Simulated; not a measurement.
# How long does CCSD(T) take for C3H8AlBF2?

C3H8AlBF2 (SMILES FB(F)CC[CH2][AlH2]) has 15 atoms, and is taken here as neutral and with spin multiplicity 1. A run at the CCSD(T)/def2-SVP level (142 basis functions) finished in 34 s, on 4 threads of an Arm Neoverse V1. Every run below took under a minute.

Neighbour distances include: Al–C 1.96 Å, B–F 1.32 Å, C–C 1.53 Å, B–C 1.56 Å. Single points, run with an electronic-structure code. Each one ran with 4 threads of an Arm Neoverse V1.

| Method | Basis | Energy (hartree) | Correlation energy (hartree) | Wall time | Notes |
| --- | --- | --- | --- | --- | --- |
| MP2 | def2-TZVPP (340 functions) | −585.20534 | −1.19079 | 9.6 s | 11 frozen orbitals |
| CCSD(T) | def2-SVP (142 functions) | −584.55120 | −1.02550 | 34 s | 11 frozen orbitals |

No ratio is drawn from the two times, since the runs differ in settings.

Another geometry was used too. Neighbour distances include: Al–C 2.00 Å, B–F 1.32 Å, C–C 1.54 Å, B–C 1.58 Å. Single point, computed with an electronic-structure code. Settings: def2-SVP (142 functions); no search from other starts. r²SCAN-D4 took 2.2 s on 4 threads of an Arm Neoverse V1. Result: energy −585.66768 hartree.

The CCSD(T)/def2-SVP run was launched with `dft run input.yaml --threads 4 --pin off --max-ram 7830MiB --events-out events.jsonl --progress --plain --runs-dir runs`.

Each time is the wall time of a single run on a shared host, where other jobs can slow it. The program was a development build of December 2026, and later builds may differ in speed. Unless noted, its times include a search for a lower state from other starts. The results hold for the settings shown, and need not be converged.
